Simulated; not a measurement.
# Timings for C6H16Ge: PBE, CCSD(T) and more

C6H16Ge has 23 atoms, and is taken here as neutral and with spin multiplicity 1. A run at the CCSD(T)/def2-SVP level (196 basis functions) needed 8.5 s, on one NVIDIA H100 GPU and 2 threads of an AMD EPYC 7R13 (Zen 3), building on an earlier run. Every run below took under a minute.

Neighbour distances: Ge–C 1.96 to 1.97 Å, C–C 1.53 Å, C–H 1.10 to 1.11 Å. Single points, run with an electronic-structure code. Settings: no search from other starts.

| Method | Basis | Energy (hartree) | Correlation energy (hartree) | HOMO–LUMO gap (eV) | Wall time | Hardware | Notes |
| --- | --- | --- | --- | --- | --- | --- | --- |
| PBE-D4 | def2-TZVP (330 functions) | −2314.73344 | – | 6.32 | 10 s | 1 × NVIDIA H100 + 2 threads, AMD EPYC 7R13 (Zen 3) | started from an earlier run |
| revPBE-D4 | def2-TZVP (330 functions) | −2315.19877 | – | 6.37 | 9.0 s | 1 × NVIDIA H100 + 2 threads, AMD EPYC 7R13 (Zen 3) | started from an earlier run |
| r²SCAN-D4 | def2-TZVP (330 functions) | −2315.22598 | – | 7.24 | 8.0 s | 1 × NVIDIA H100 + 2 threads, AMD EPYC 7R13 (Zen 3) | started from an earlier run |
| HF | STO-3G (64 functions) | −2285.59340 | – | 21.85 | 8.5 s | 1 × NVIDIA H100 + 2 threads, AMD EPYC 7R13 (Zen 3) |  |
| B3LYP-D4 | def2-TZVP (330 functions) | −2315.47548 | – | 7.79 | 11 s | 1 × NVIDIA H100 + 2 threads, AMD EPYC 7R13 (Zen 3) | started from an earlier run |
| PBE0-D4 | def2-TZVP (330 functions) | −2314.83856 | – | 8.29 | 12 s | 4 threads, Arm Neoverse V1 | started from an earlier run |
| PBE-QIDH | def2-TZVP (330 functions) | −2314.45526 | – | – | 12 s | 1 × NVIDIA H100 + 2 threads, AMD EPYC 7R13 (Zen 3) | 15 frozen orbitals; started from an earlier run |
| MP2 | def2-TZVP (330 functions) | −2313.28831 | −1.29594 | – | 7.0 s | 1 × NVIDIA H100 + 2 threads, AMD EPYC 7R13 (Zen 3) | 15 frozen orbitals; started from an earlier run |
| RPA@PBE | def2-TZVP (330 functions) | −2314.06636 | −2.15394 | – | 12 s | 1 × NVIDIA H100 + 2 threads, AMD EPYC 7R13 (Zen 3) | 15 frozen orbitals; started from an earlier run |
| CCSD(T) | def2-SVP (196 functions) | −2312.71340 | −1.23760 | – | 8.5 s | 1 × NVIDIA H100 + 2 threads, AMD EPYC 7R13 (Zen 3) | 15 frozen orbitals; started from an earlier run |

No ratio to PBE-D4/def2-TZVP is drawn for the higher levels, because of different hardware or settings or a start from an earlier run.

The CCSD(T)/def2-SVP run was launched with `dft run in.yaml --threads 2 --pin off --events-out ev --progress --plain --max-ram 32768MiB --backend cuda --devices 0, --max-vram 18GiB`.

Times are wall-clock times, each measured once on a shared host, where other jobs can slow it. Other jobs may have used the GPU too. The program was a development build of December 2026, and later builds may differ in speed. Results belong to these settings; their convergence is not shown here.
